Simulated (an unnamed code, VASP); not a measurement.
# The cost of calculations on TiTa

The system is a crystal of composition TiTa. A relaxation of cell and atoms at the r²SCAN level (2 atoms, 14×14×14 k mesh) took 38 s in the unnamed code, on 1 thread of an Arm Neoverse V1.

Starting cell: 2 atoms, space group Pm-3m, edges of 3.251 Å, angles of 90°, 17.18 Å³ per atom. Relaxation of cell and atoms, computed with the unnamed code. Settings: plane waves to 500 eV with PAW; a 14×14×14 k mesh; no spin polarisation. r²SCAN took 38 s on 1 thread of an Arm Neoverse V1. Result: relaxed volume 17.37 Å³/atom, no gap.

Starting cell: 2 atoms, space group Pm-3m, edges of 3.270 Å, angles of 90°, 17.48 Å³ per atom. Relaxation of cell and atoms, computed with VASP 6.6.1. Settings: plane waves to 520 eV with PAW (Ta_pv, Ti_sv); a 6×6×6 k mesh; no spin polarisation; PBE. Result: relaxed volume 17.61 Å³/atom, no gap.

The r²SCAN run was launched with `dft run input.yaml --threads 1 --pin off --max-ram 2560MiB --backend cpu --events-out ev --progress --plain --runs-dir out`.

Times are wall-clock times, each measured once on a shared host, where other jobs can slow it. The times of the unnamed code are those of a development build of December 2026. Results belong to these settings; their convergence is not shown here.
